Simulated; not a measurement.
# What r²SCAN and PBE0 cost for CH2AlInO

CH2AlInO has 6 atoms, and is taken here as neutral and with spin multiplicity 3, which need not be its ground state. A run at the PBE0/def2-TZVPD level (194 basis functions) finished in 30 s, on 2 threads of an Arm Neoverse V2.

Neighbour distances include: In–O 2.49 Å, In–C 2.31 Å, Al–O 1.72 Å, C–O 1.42 Å. Single point, computed with an electronic-structure code. Settings: def2-TZVPD (194 functions); unrestricted; core potential. PBE0 took 30 s on 2 threads of an Arm Neoverse V2. Result: energy −546.84807 hartree.

Another geometry was used too. Neighbour distances include: In–O 2.28 Å, In–C 2.34 Å, Al–O 1.70 Å, C–O 1.54 Å. Single point, computed with an electronic-structure code. Settings: def2-SVP (82 functions); unrestricted; no search from other starts; core potential. r²SCAN-D4 took 3.6 s on 2 threads of an Arm Neoverse V2. Result: energy −546.81121 hartree.

The PBE0/def2-TZVPD run was launched with `dft run input.yaml --threads 2 --pin off --max-ram 4350MiB --events-out events.jsonl --progress --plain --runs-dir runs`.

Times are wall-clock times, each measured once on a host shared with other jobs, which makes it rough. The times of the program are those of a development build of December 2026. Unless noted, its times include a search for a lower state from other starts. Results belong to these settings; their convergence is not shown here.
